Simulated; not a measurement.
# C2H4NSi at 6 levels of theory: results, times and hardware

C2H4NSi has 8 atoms, and is taken here with a charge of −1 and with spin multiplicity 1. A run at the CCSD(T)/def2-TZVPPD level (227 basis functions) took 40 s, on 2 threads of an AMD EPYC 9B45 (Zen 5). Every run below took under a minute.

Neighbour distances include: Si–N 1.63 Å, Si–C 1.73 Å, C–N 1.27 Å, Si–H 1.49 Å. Single points, run with an electronic-structure code. Settings: def2-TZVPPD (227 functions). Each one ran with 2 threads of an AMD EPYC 9B45 (Zen 5).

| Method | Energy (hartree) | Correlation energy (hartree) | HOMO–LUMO gap (eV) | Wall time | Notes |
| --- | --- | --- | --- | --- | --- |
| PBE-D4 | −422.53406 | – | – | 1.1 s |  |
| r²SCAN-D4 | −422.73877 | – | – | 2.1 s |  |
| B3LYP-D4 | −422.88289 | – | – | 1.7 s |  |
| PBE0-D4 | −422.55994 | – | 3.22 | 1.6 s |  |
| ωB97M-V | −422.76534 | – | – | 4.7 s |  |
| CCSD(T) | −422.11301 | −0.71766 | – | 40 s | 8 frozen orbitals |

At the same numerical settings on the same kind of machine, r²SCAN-D4 took about 1.8 times as long as PBE-D4, ωB97M-V about 4.1 times and CCSD(T) about 35 times. The highest filled level lies above zero in at least one run, where the extra charge is then held only by the finite basis.

The CCSD(T) run was launched with `dft run in.yaml --threads 2 --pin off --events-out ev --progress --plain --max-ram 4352MiB`.

Each time is the wall time of a single run on a shared host, where other jobs can slow it. The program was a development build of December 2026, and later builds may differ in speed. Unless noted, its times include a search for a lower state from other starts. Results belong to these settings; their convergence is not shown here.
